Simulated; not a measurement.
The cost of calculations on CaB8

CaB8 has 9 atoms, and is taken here with a charge of −1 and with spin multiplicity 2. A run at the RPA@PBE/def2-TZVPD level (332 basis functions) needed 29 s, on 4 threads of an Arm Neoverse V2, building on an earlier run.

Neighbour distances: Ca–B 2.67 to 2.73 Å, B–B 1.55 to 1.57 Å. Single points, computed with an electronic-structure code. Settings: unrestricted; no search from other starts. Each one ran with 4 threads of an Arm Neoverse V2.

Method     Basis                       Energy (hartree)  Correlation energy (hartree)  Wall time  Notes
LDA        def2-TZVPD (332 functions)  −872.26364        –                             7.5 s      started from an earlier run
PBE-D4     def2-TZVPD (332 functions)  −875.76771        –                             16 s       started from an earlier run; also forces
B97M-V     def2-TZVPD (332 functions)  −876.22395        –                             52 s       started from an earlier run
r²SCAN-D4  def2-TZVPD (332 functions)  −876.12539        –                             30 s       started from an earlier run
HF         STO-3G (53 functions)       −864.34532        –                             0.90 s
BHLYP-D4   def2-TZVPD (332 functions)  −876.15748        –                             66 s       started from an earlier run
PBE0-D4    def2-TZVPD (332 functions)  −875.82268        –                             34 s       started from an earlier run
MP2        def2-TZVPD (332 functions)  −874.96636        −0.96064                      53 s       13 frozen orbitals; started from an earlier run
RPA@PBE    def2-TZVPD (332 functions)  −875.56970        −1.65420                      29 s       13 frozen orbitals; started from an earlier run

No ratio to PBE-D4/def2-TZVPD is drawn for the higher levels, since the runs differ in settings. The highest filled level lies above zero in at least one run, where the extra charge is then held only by the finite basis. ⟨S²⟩ of the unrestricted determinant reaches 2.93, against 0.75 for a pure spin state.

The RPA@PBE/def2-TZVPD run was launched with:
    dft run in.yaml --threads 4 --pin off --events-out ev --progress --plain --max-ram 4787MiB

Times are wall-clock times, each measured once on a host shared with other jobs, which makes it rough. The program was a development build of December 2026, and later builds may differ in speed. The results hold for the settings shown, and need not be converged.
